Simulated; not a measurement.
# CH5BClNO at 8 levels of theory: results, times and hardware

CH5BClNO (SMILES CNB(O)Cl) has 10 atoms, and is taken here as neutral and with spin multiplicity 1. A run at the CCSD(T)/def2-TZVPP level (236 basis functions) needed 2.1 min, on 4 threads of an Arm Neoverse V1.

Neighbour distances include: B–Cl 1.78 Å, C–N 1.44 Å, B–O 1.36 Å, B–N 1.40 Å. Single points, run with an electronic-structure code. Each run used 4 threads of an Arm Neoverse V1.

| Method | Basis | Energy (hartree) | Correlation energy (hartree) | HOMO–LUMO gap (eV) | Dipole (D) | Wall time | Notes |
| --- | --- | --- | --- | --- | --- | --- | --- |
| PBE-D4 | def2-TZVPP (236 functions) | −655.94891 | – | 5.74 | 3.90 | 2.3 s | also forces |
| r²SCAN-D4 | def2-TZVPP (236 functions) | −656.23722 | – | 6.71 | 3.97 | 4.5 s | also forces |
| PBE0-D4 | def2-TZVPP (236 functions) | −656.00201 | – | 7.97 | – | 2.6 s |  |
| ωB97M-V | def2-TZVPP (236 functions) | −656.27664 | – | 11.70 | 3.96 | 10 s | also forces |
| ωB97X-V | def2-TZVPP (236 functions) | −656.24586 | – | 12.26 | – | 7.0 s |  |
| B2PLYP | def2-TZVPP (236 functions) | −656.09175 | – | – | – | 4.9 s | 9 frozen orbitals |
| MP2 | def2-QZVPP (448 functions) | −655.51610 | −0.98219 | – | – | 20 s | 9 frozen orbitals |
| CCSD(T) | def2-TZVPP (236 functions) | −655.49809 | −0.98627 | – | – | 2.1 min | 9 frozen orbitals |

At the same numerical settings on the same kind of machine, r²SCAN-D4/def2-TZVPP took about 2.0 times as long as PBE-D4/def2-TZVPP, and ωB97M-V/def2-TZVPP about 4.3 times. No ratio to PBE-D4/def2-TZVPP is drawn for the other higher levels, since the runs differ in settings.

The CCSD(T)/def2-TZVPP run was launched with `dft run in.yaml --threads 4 --pin off --events-out ev --progress --plain --max-ram 10444MiB`.

Times are wall-clock times, each measured once on a shared host, where other jobs can slow it. The times of the program are those of a development build of December 2026. Unless noted, its times include a search for a lower state from other starts. The results hold for the settings shown, and need not be converged.
